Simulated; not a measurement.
# BSiH3OF at 6 levels of theory: results, times and hardware

BSiH3OF has 7 atoms, and is taken here with a charge of +1 and with spin multiplicity 1. A run at the CCSD(T)/def2-TZVPP level (177 basis functions) needed 31 s, on 2 threads of an Arm Neoverse V2. Every run below took under a minute.

Neighbour distances: Si–O 1.55 Å, B–F 1.28 Å, O–H 0.96 Å, B–H 1.22 Å. No bond of normal length joins BH2F and SiHO, which come within 2.36 Å. Single points, run with an electronic-structure code. Settings: def2-TZVPP (177 functions). Each run used 2 threads of an Arm Neoverse V2.
- PBE-D4: 1.4 s; energy −490.70081 hartree
- r²SCAN-D4: 2.9 s; energy −490.93619 hartree
- B3LYP-D4: 1.8 s; energy −491.10095 hartree
- PBE0-D4: 1.9 s; energy −490.72816 hartree, HOMO–LUMO gap 6.97 eV
- ωB97M-V: 6.0 s; energy −490.99252 hartree
- CCSD(T) (8 frozen orbitals): 31 s; energy −490.27270 hartree, correlation energy −0.72422 hartree

With matching settings and hardware, r²SCAN-D4 took about 2.1 times as long as PBE-D4, ωB97M-V about 4.3 times and CCSD(T) about 22 times.

The CCSD(T) run was launched with `dft run in.yaml --threads 2 --pin off --events-out ev --progress --plain --max-ram 4352MiB`.

Each time is the wall time of a single run on a host shared with other jobs, which makes it rough. The times of the program are those of a development build of December 2026. Unless noted, its times include a search for a lower state from other starts. Results belong to these settings; their convergence is not shown here.
